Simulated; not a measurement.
# C2H5B2Na at 2 levels of theory: results, times and hardware

C2H5B2Na has 10 atoms, and is taken here as neutral and with spin multiplicity 1. A run at the r²SCAN-D4/def2-SVP level (96 basis functions) took 2.0 s, on 2 threads of an Arm Neoverse V1.

Neighbour distances include: Na–B 2.39 Å, C–C 1.49 Å, B–C 1.46 Å, B–B 1.64 Å. Single points, run with an electronic-structure code. Each run used 2 threads of an Arm Neoverse V1.

| Method | Basis | Energy (hartree) | Wall time | Notes |
| --- | --- | --- | --- | --- |
| r²SCAN-D4 | def2-SVP (96 functions) | −290.90806 | 2.0 s | no search from other starts |
| HF | STO-3G (34 functions) | −286.27794 | 0.14 s |  |

No cost ratio is given, since the runs differ in settings.

The r²SCAN-D4/def2-SVP run was launched with `dft run input.yaml --threads 2 --pin off --max-ram 4350MiB --events-out events.jsonl --progress --plain --runs-dir runs`.

Times are wall-clock times, each measured once on a shared host, where other jobs can slow it. The program was a development build of December 2026, and later builds may differ in speed. Unless noted, its times include a search for a lower state from other starts. The results hold for the settings shown, and need not be converged.
